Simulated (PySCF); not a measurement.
# Timings for C7H11BO2: OLYP and PBE0

C7H11BO2 (SMILES OB(O)C1C2C=CC1CC2) has 21 atoms, and is taken here as neutral and with spin multiplicity 1. An NMR calculation at the PBE0/cc-pVDZ level (195 basis functions) finished in 36 s in PySCF, on 1 thread of an Intel Xeon at 2.6 GHz. Every run below took under a minute.

Neighbour distances include: B–O 1.36 to 1.38 Å, C–C 1.33 to 1.55 Å, B–C 1.58 Å, O–H 0.96 Å. NMR calculation, computed with PySCF 2.14.0 (with in-house routines). Settings: cc-pVDZ (195 functions); density fitting. PBE0 took 36 s on 1 thread of an Intel Xeon at 2.6 GHz. Result: mean C shielding 129.8 ppm, mean H shielding 28.72 ppm, HOMO–LUMO gap 7.30 eV.

The geometry is the same as above. Single point, computed with PySCF 2.14.0 (with in-house routines). Settings: cc-pVDZ (195 functions); density fitting. OLYP took 45 s on 1 thread of an Intel Xeon at 2.6 GHz. Result: energy −448.59504 hartree, HOMO–LUMO gap 5.18 eV, dipole 1.27 D.

Times are wall-clock times, each measured once on a host shared with other jobs, which makes it rough. Results belong to these settings; their convergence is not shown here.
